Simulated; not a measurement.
# Timings for Ga26As28: PBE, HSE06 and more

The system is a supercell of composition Ga26As28. A run at the HSE06 level (54 atoms, 1×1×1 shifted k mesh) finished in 28 s, on one NVIDIA H100 GPU and 4 threads of an AMD EPYC 7R13 (Zen 3), building on an earlier run. Every run below took under a minute.

Cell: 54 atoms, edges of 12.017 Å, angles of 60°, 22.72 Å³ per atom. Single points with forces, run with an electronic-structure code. Settings: no spin polarisation. Each run used one NVIDIA H100 GPU and 4 threads of an AMD EPYC 7R13 (Zen 3).
- PBE (plane waves to 420 eV with PAW (an earlier set); 2×2×2 shifted mesh; started from an earlier run; also populations and analysis of states): 11 s; gap 0.40 eV, largest force 0.021 eV/Å
- r²SCAN (plane waves to 500 eV with PAW (an earlier set); 2×2×2 shifted mesh): 5.2 s; gap 0.59 eV, largest force 0.104 eV/Å
- HSE06 (plane waves to 420 eV with PAW (an earlier set); 1×1×1 shifted mesh; started from an earlier run; also populations and analysis of states): 28 s; largest force 0.375 eV/Å

No ratio to PBE is drawn for r²SCAN or HSE06, since the runs differ in settings. At one k point in this cell, the results of HSE06 may be off.

Each time is the wall time of a single run on a host shared with other jobs, which makes it rough. Other jobs may have used the GPU too. The program was a development build of December 2026, and later builds may differ in speed. Gaps lie between the cell's highest filled and lowest empty level on the k mesh. Results belong to these settings; their convergence is not shown here.
